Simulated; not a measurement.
# How long does CCSD(T) take for C2H2FGaMg?

C2H2FGaMg has 7 atoms, and is taken here as neutral and with spin multiplicity 1. A run at the CCSD(T)/def2-SVP level (102 basis functions) finished in 9.9 s, on 2 threads of an Arm Neoverse V2. Every run below took under a minute.

Neighbour distances include: Mg–Ga 3.10 Å, Ga–F 2.00 Å, Ga–C 2.35 Å, Mg–F 1.91 Å. Single points, computed with an electronic-structure code. Each one ran with 2 threads of an Arm Neoverse V2.
- PBE0 (def2-TZVPD, 221 functions; also forces): 8.1 s; energy −2301.72867 hartree, HOMO–LUMO gap 5.37 eV, dipole 3.30 D
- MP2 (def2-TZVPP, 201 functions; 13 frozen orbitals): 4.2 s; energy −2300.26503 hartree, correlation energy −0.96916 hartree
- CCSD(T) (def2-SVP, 102 functions; 13 frozen orbitals): 9.9 s; energy −2299.48264 hartree, correlation energy −0.71837 hartree

No ratio to PBE0/def2-TZVPD is drawn for MP2/def2-TZVPP or CCSD(T)/def2-SVP, since the runs differ in settings.

Another geometry was used too. Neighbour distances include: Mg–Ga 3.15 Å, Ga–F 2.08 Å, Ga–C 2.46 Å, Mg–F 1.91 Å. Single point, run with an electronic-structure code. Settings: def2-SVP (102 functions); no search from other starts. r²SCAN-D4 took 1.6 s on 2 threads of an Arm Neoverse V2. Result: energy −2301.62615 hartree.

The CCSD(T)/def2-SVP run was launched with `dft run input.yaml --threads 2 --pin off --max-ram 4350MiB --events-out events.jsonl --progress --plain --runs-dir runs`.

Each time is the wall time of a single run on a shared host, where other jobs can slow it. The program was a development build of December 2026, and later builds may differ in speed. Unless noted, its times include a search for a lower state from other starts. Results belong to these settings; their convergence is not shown here.
